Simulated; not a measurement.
# How long does MP2 take for Si4NH11?

Si4NH11 (SMILES N[SiH2][SiH2][SiH2][SiH3]) has 16 atoms, and is taken here as neutral and with spin multiplicity 1. A run at the MP2/def2-TZVPP level (353 basis functions) finished in 18 s, on 2 threads of an Intel Xeon Platinum 8259CL (Cascade Lake).

Neighbour distances: Si–Si 2.35 Å, Si–N 1.74 Å, Si–H 1.49 to 1.50 Å, N–H 1.01 Å. Single points, computed with an electronic-structure code. Each run used 2 threads of an Intel Xeon Platinum 8259CL (Cascade Lake).

| Method | Basis | Energy (hartree) | Correlation energy (hartree) | Wall time | Notes |
| --- | --- | --- | --- | --- | --- |
| MP2 | def2-TZVPP (353 functions) | −1217.39358 | −0.72582 | 18 s | 21 frozen orbitals |
| CCSD(T) | def2-SVP (141 functions) | −1216.87900 | −0.69090 | 20 s | 21 frozen orbitals |

No cost ratio is given, since the runs differ in settings.

Another geometry was used too. Neighbour distances: Si–Si 2.31 to 2.33 Å, Si–N 1.73 Å, Si–H 1.46 to 1.48 Å, N–H 1.01 Å. Single point, computed with an electronic-structure code. Settings: def2-SVP (141 functions); no search from other starts. r²SCAN-D4 took 4.8 s on 2 threads of an Intel Xeon Platinum 8259CL (Cascade Lake). Result: energy −1218.79582 hartree, HOMO–LUMO gap 5.17 eV.

The MP2/def2-TZVPP run was launched with `dft run input.yaml --threads 2 --pin off --max-ram 5220MiB --events-out events.jsonl --progress --plain --runs-dir runs`.

Times are wall-clock times, each measured once on a shared host, where other jobs can slow it. The times of the program are those of a development build of December 2026. Unless noted, its times include a search for a lower state from other starts. The results hold for the settings shown, and need not be converged.
